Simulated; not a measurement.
The cost of calculations on GaBSiH5O2Cl

GaBSiH5O2Cl has 11 atoms, and is taken here with a charge of +1 and with spin multiplicity 2. A run at the CCSD(T)/def2-TZVPP level (295 basis functions) took 29 s, on one NVIDIA H100 GPU and 2 threads of an AMD EPYC 7R13 (Zen 3). Every run below took under a minute.

Neighbour distances include: Ga–Cl 2.10 Å, Ga–O 1.75 to 1.79 Å, Si–O 1.64 Å, B–O 1.35 Å. Single points, computed with an electronic-structure code. Settings: unrestricted. Each one ran with one NVIDIA H100 GPU and 2 threads of an AMD EPYC 7R13 (Zen 3).

Method     Basis                       Energy (hartree)  Correlation energy (hartree)  Wall time  Notes
PBE-D4     def2-TZVPP (295 functions)  −2851.93858       –                             11 s
r²SCAN-D4  def2-TZVPP (295 functions)  −2852.61267       –                             12 s
B3LYP-D4   def2-TZVPP (295 functions)  −2852.86594       –                             12 s
PBE0-D4    def2-TZVPP (295 functions)  −2852.03155       –                             13 s
ωB97M-V    def2-TZVPP (295 functions)  −2852.53051       –                             12 s
B2PLYP     def2-TZVPP (295 functions)  −2852.01345       –                             6.5 s      22 frozen orbitals
MP2        def2-QZVPP (550 functions)  −2850.37095       −1.36701                      23 s       22 frozen orbitals
CCSD(T)    def2-TZVPP (295 functions)  −2850.09144       −1.15970                      29 s       22 frozen orbitals

No ratio to PBE-D4/def2-TZVPP is drawn for the higher levels, because of different settings or searches for a lower state.

The CCSD(T)/def2-TZVPP run was launched with:
    dft run in.yaml --threads 2 --pin off --events-out ev --progress --plain --max-ram 32768MiB --backend cuda --devices 0, --max-vram 18GiB

Times are wall-clock times, each measured once on a host shared with other jobs, which makes it rough. Other jobs may have used the GPU too. The program was a development build of December 2026, and later builds may differ in speed. Unless noted, its times include a search for a lower state from other starts. The results hold for the settings shown, and need not be converged.
